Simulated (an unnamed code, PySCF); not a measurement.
# What CCSD(T) cost for C4H3

C4H3 (SMILES [CH+]=C1C=C1) has 7 atoms, and is taken here with a charge of +1 and with spin multiplicity 1. A run at the CCSD(T)/def2-TZVP level (142 basis functions) finished in 25 s in the unnamed code, on 1 thread of an Arm Neoverse V1.

Neighbour distances: C–C 1.25 to 1.49 Å, C–H 1.09 Å. Single points, run with PySCF 2.14.0 (with in-house routines). Settings: density fitting. Each run used 1 thread of an Intel Xeon at 2.5 GHz.

| Method | Basis | Energy (hartree) | HOMO–LUMO gap (eV) |
| --- | --- | --- | --- |
| BLYP-D3(BJ) | aug-pcseg-1 (119 functions) | −153.67927 | 2.19 |
| M06-2X | def2-SV(P) (62 functions) | −153.55422 | 6.70 |
| PBE0-D3(BJ) | def2-TZVP (142 functions) | −153.61296 | 4.42 |

No ratio to BLYP-D3(BJ)/aug-pcseg-1 is drawn for M06-2X/def2-SV(P) or PBE0-D3(BJ)/def2-TZVP, since the runs differ in settings.

Neighbour distances: C–C 1.25 to 1.49 Å, C–H 1.09 Å. Single point, computed with the unnamed code. Settings: def2-TZVP (142 functions). CCSD(T) (4 frozen orbitals) took 25 s on 1 thread of an Arm Neoverse V1. Result: energy −153.44732 hartree, correlation energy −0.62314 hartree.

Another geometry was used too. Neighbour distances: C–C 1.22 to 1.53 Å, C–H 1.06 to 1.07 Å. Single point, run with the unnamed code. Settings: def2-SVP (71 functions); no search from other starts. r²SCAN-D4 took 1.4 s on 1 thread of an Arm Neoverse V1. Result: energy −153.53116 hartree.

The CCSD(T)/def2-TZVP run was launched with `dft run input.yaml --threads 1 --pin off --max-ram 2610MiB --events-out events.jsonl --progress --plain --runs-dir runs`.

Each time is the wall time of a single run on a host shared with other jobs, which makes it rough. The unnamed code was a development build of December 2026, and later builds may differ in speed. Unless noted, its times include a search for a lower state from other starts. Results belong to these settings; their convergence is not shown here.
